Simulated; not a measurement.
Timings for C12H22O3Zr: PBE, RPA@PBE and more

C12H22O3Zr has 38 atoms, and is taken here as neutral and with spin multiplicity 1. A run at the RPA@PBE/def2-SVP level (351 basis functions) took 16 s, on one NVIDIA H100 GPU and 2 threads of an AMD EPYC 7R13 (Zen 3), building on an earlier run. Every run below took under a minute.

Neighbour distances include: Zr–O 1.95 Å, Zr–C 2.54 to 2.56 Å, C–O 1.39 Å, C–C 1.42 to 1.52 Å. Single points, computed with an electronic-structure code. Settings: no search from other starts. Each one ran with one NVIDIA H100 GPU and 2 threads of an AMD EPYC 7R13 (Zen 3).

Method     Basis                      Energy (hartree)  Correlation energy (hartree)  HOMO–LUMO gap (eV)  Dipole (D)  Wall time  Notes
PBE-D4     def2-SVP (351 functions)   −742.12307        –                             4.85                –           14 s       core potential; started from an earlier run
r²SCAN-D4  def2-TZVP (637 functions)  −743.37496        –                             5.19                1.25        15 s       density fitting; core potential; started from an earlier run; also forces
HF         STO-3G (124 functions)     −4186.78774       –                             14.62               –           8.0 s
PBE0-D4    def2-SVP (351 functions)   −742.17071        –                             6.90                –           12 s       core potential; started from an earlier run
B2PLYP     def2-TZVP (637 functions)  −743.03342        –                             –                   –           16 s       15 frozen orbitals; density fitting; core potential; started from an earlier run
MP2        def2-SVP (351 functions)   −740.53723        −2.50425                      –                   –           14 s       15 frozen orbitals; core potential; started from an earlier run
RPA@PBE    def2-SVP (351 functions)   −741.83976        −3.95926                      –                   –           16 s       15 frozen orbitals; core potential; started from an earlier run

No ratio to PBE-D4/def2-SVP is drawn for the higher levels, because of different settings or a start from an earlier run. A busy host probably lengthened several of these runs.

The RPA@PBE/def2-SVP run was launched with:
    dft run in.yaml --threads 2 --pin off --events-out ev --progress --plain --max-ram 32768MiB --backend cuda --devices 0, --max-vram 18GiB

Each time is the wall time of a single run on a host shared with other jobs, which makes it rough. Other jobs may have used the GPU too. The program was a development build of December 2026, and later builds may differ in speed. Results belong to these settings; their convergence is not shown here.
